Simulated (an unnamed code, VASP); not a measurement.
# How long does r²SCAN take for CuCd2O3?

The system is a crystal of composition CuCd2O3. A run at the r²SCAN level (6 atoms, 12×12×4 k mesh) needed 81 s in the unnamed code, on 1 thread of an Intel Xeon Platinum 8375C (Ice Lake).

Starting cell: 6 atoms, space group P-3m1, edges of 3.410, 3.410 and 8.350 Å, angles of 90°, 90° and 120°, 14.01 Å³ per atom. Relaxation of cell and atoms, computed with VASP 6.6.1. Settings: plane waves to 520 eV with PAW (Cd, Cu, O); a 5×5×2 k mesh; no spin polarisation; PBE. Result: relaxed volume 12.37 Å³/atom, no gap.

Another cell: 6 atoms, space group P-3m1, edges of 3.262, 3.262 and 7.952 Å, angles of 90°, 90° and 120°, 12.21 Å³ per atom. Single point with forces, stress and populations, run with the unnamed code. Settings: plane waves to 500 eV with PAW; a 12×12×4 k mesh; spin-polarised. r²SCAN took 81 s on 1 thread of an Intel Xeon Platinum 8375C (Ice Lake). Result: no gap, pressure −5.8 GPa, largest force 0.082 eV/Å, net moment 1.02 μB.

The r²SCAN run was launched with `dft run input.yaml --threads 1 --pin off --max-ram 2560MiB --backend cpu --events-out ev --progress --plain --runs-dir out`.

Times are wall-clock times, each measured once on a shared host, where other jobs can slow it. The times of the unnamed code are those of a development build of December 2026. With spin, its times can include a search for a lower state. Some runs may not have reached the lowest state. The results hold for the settings shown, and need not be converged.
